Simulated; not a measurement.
# TlBiTe2: results and run times by method

The system is a crystal of composition TlBiTe2. A run at the r²SCAN level (8 atoms, 6×6×2 k mesh) needed 25 s, on 2 threads of an AMD EPYC 7R43 (Zen 3). Every run below took under a minute.

Cell: 8 atoms, space group P4/nmm, edges of 4.612, 4.612 and 13.302 Å, angles of 90°, 35.36 Å³ per atom. Single points with forces, stress and bands on a path, computed with an electronic-structure code. Settings: a 6×6×2 k mesh; no spin polarisation. Each run used 2 threads of an AMD EPYC 7R43 (Zen 3).

| Method | Basis | Gap (eV) | Pressure (GPa) | Largest force (eV/Å) | Wall time |
| --- | --- | --- | --- | --- | --- |
| PBE | PAW, 420 eV | 0.35 | 0.7 | 0.179 | 13 s |
| r²SCAN | PAW, 500 eV | 0.33 | 0.0 | 0.004 | 25 s |

No cost ratio is given, since the runs differ in settings.

The r²SCAN run was launched with `dft run input.yaml --threads 2 --pin off --max-ram 3686MiB --backend cpu --events-out ev --progress --plain --runs-dir out`.

Times are wall-clock times, each measured once on a host shared with other jobs, which makes it rough. The program was a development build of December 2026, and later builds may differ in speed. Gaps are read on the k mesh, which can miss the band edges. Results belong to these settings; their convergence is not shown here.
